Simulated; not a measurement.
# W24Se47Br: results and run times by method

The system is a supercell of composition W24Se47Br. A run at the HSE06 level (72 atoms, 1×1×1 shifted k mesh) needed 2.1 min, on one NVIDIA H100 GPU and 4 threads of an AMD EPYC 7R13 (Zen 3), building on an earlier run. Every run below took under five minutes.

Cell: 72 atoms, edges of 11.258, 11.258 and 12.826 Å, angles of 90°, 90° and 120°, 19.55 Å³ per atom. Single points with forces, run with an electronic-structure code. Settings: spin-polarised; total moment held. Hardware for each run: one NVIDIA H100 GPU and 4 threads of an AMD EPYC 7R13 (Zen 3).

| Method | Basis | k mesh | Gap (eV) | Largest force (eV/Å) | Net moment (μB) | Wall time | Notes |
| --- | --- | --- | --- | --- | --- | --- | --- |
| PBE | PAW (an earlier set), 420 eV | 2×2×2 shifted | none | 0.413 | 1.00 | 42 s | started from an earlier run; also populations, field gradients and analysis of states |
| r²SCAN | PAW (an earlier set), 500 eV | 2×2×2 shifted | none | 0.469 | 1.00 | 31 s |  |
| HSE06 | PAW (an earlier set), 420 eV | 1×1×1 shifted | – | 0.567 | – | 2.1 min | started from an earlier run; also populations, field gradients and analysis of states |

No ratio to PBE is drawn for r²SCAN or HSE06, since the runs differ in settings. At one k point in this cell, the results of HSE06 may be off.

Times are wall-clock times, each measured once on a shared host, where other jobs can slow it. Other jobs may have used the GPU too. The program was a development build of December 2026, and later builds may differ in speed. With spin, its times can include a search for a lower state. The results hold for the settings shown, and need not be converged.
